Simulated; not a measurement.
# CH7Al at 11 levels of theory: results, times and hardware

CH7Al has 9 atoms, and is taken here as neutral and with spin multiplicity 1. A run at the CCSD(T)/def2-TZVPP level (171 basis functions) finished in 15 s, on 2 threads of an Arm Neoverse V1. Every run below took under a minute.

Neighbour distances: Al–H 1.59 Å, C–H 1.09 to 1.10 Å. No bond of normal length joins AlH3 and CH4, which come within 2.30 Å. Single points, computed with an electronic-structure code. Each one ran with 2 threads of an Arm Neoverse V1.

| Method | Basis | Energy (hartree) | Correlation energy (hartree) | HOMO–LUMO gap (eV) | Wall time | Notes |
| --- | --- | --- | --- | --- | --- | --- |
| LDA | def2-TZVPP (171 functions) | −283.22846 | – | – | 0.80 s |  |
| PBE-D4 | def2-TZVPP (171 functions) | −284.52386 | – | – | 1.2 s |  |
| B97M-V | def2-TZVPP (171 functions) | −284.68688 | – | – | 7.0 s |  |
| r²SCAN-D4 | def2-TZVPP (171 functions) | −284.67528 | – | – | 2.8 s |  |
| B3LYP-D4 | def2-TZVPP (171 functions) | −284.77908 | – | – | 1.7 s |  |
| PBE0-D4 | def2-TZVPP (171 functions) | −284.56230 | – | 7.44 | 1.8 s |  |
| ωB97M-V | def2-TZVPP (171 functions) | −284.66851 | – | – | 6.0 s |  |
| B2PLYP | def2-TZVPP (171 functions) | −284.56928 | – | – | 2.6 s | 6 frozen orbitals |
| MP2 | def2-QZVPP (337 functions) | −284.18001 | −0.31686 | – | 9.5 s | 6 frozen orbitals |
| RPA@PBE | def2-TZVPP (171 functions) | −284.41386 | −0.58687 | – | 2.7 s | 6 frozen orbitals |
| CCSD(T) | def2-TZVPP (171 functions) | −284.20317 | −0.34994 | – | 15 s | 6 frozen orbitals |

With matching settings and hardware, B2PLYP/def2-TZVPP took about 2.1 times as long as PBE-D4/def2-TZVPP, RPA@PBE/def2-TZVPP about 2.1 times and CCSD(T)/def2-TZVPP about 12 times. No ratio to PBE-D4/def2-TZVPP is drawn for MP2/def2-QZVPP, since the runs differ in settings.

The CCSD(T)/def2-TZVPP run was launched with `dft run in.yaml --threads 2 --pin off --events-out ev --progress --plain --max-ram 4352MiB`.

Times are wall-clock times, each measured once on a host shared with other jobs, which makes it rough. The times of the program are those of a development build of December 2026. Unless noted, its times include a search for a lower state from other starts. Results belong to these settings; their convergence is not shown here.
